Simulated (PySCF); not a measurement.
# C5H7FO2S: results and run times by method

C5H7FO2S (SMILES CSC1COC1(F)C=O) has 16 atoms, and is taken here as neutral and with spin multiplicity 1. A run at the PBE0/def2-SVP level (165 basis functions) finished in 9.7 s in PySCF, on 1 thread of an Intel Xeon Platinum 8581C (Emerald Rapids). Every run below took under a minute.

Neighbour distances include: C–S 1.81 to 1.82 Å, C–F 1.37 Å, C–O 1.19 to 1.44 Å, C–C 1.53 to 1.54 Å. Single points, computed with PySCF 2.14.0 (with in-house routines). Settings: density fitting. Each one ran with 1 thread of an Intel Xeon Platinum 8581C (Emerald Rapids).

| Method | Basis | Energy (hartree) | HOMO–LUMO gap (eV) | Dipole (D) | Wall time | Notes |
| --- | --- | --- | --- | --- | --- | --- |
| OPBE | cc-pVDZ (165 functions) | −842.98813 | 2.92 | 2.89 | 10 s | continuum solvent, acetone |
| PBE0 | def2-SVP (165 functions) | −842.10211 | 5.15 | 2.88 | 9.7 s | continuum solvent, chloroform |

No cost ratio is given, since the runs differ in settings.

Times are wall-clock times, each measured once on a host shared with other jobs, which makes it rough. Results belong to these settings; their convergence is not shown here.
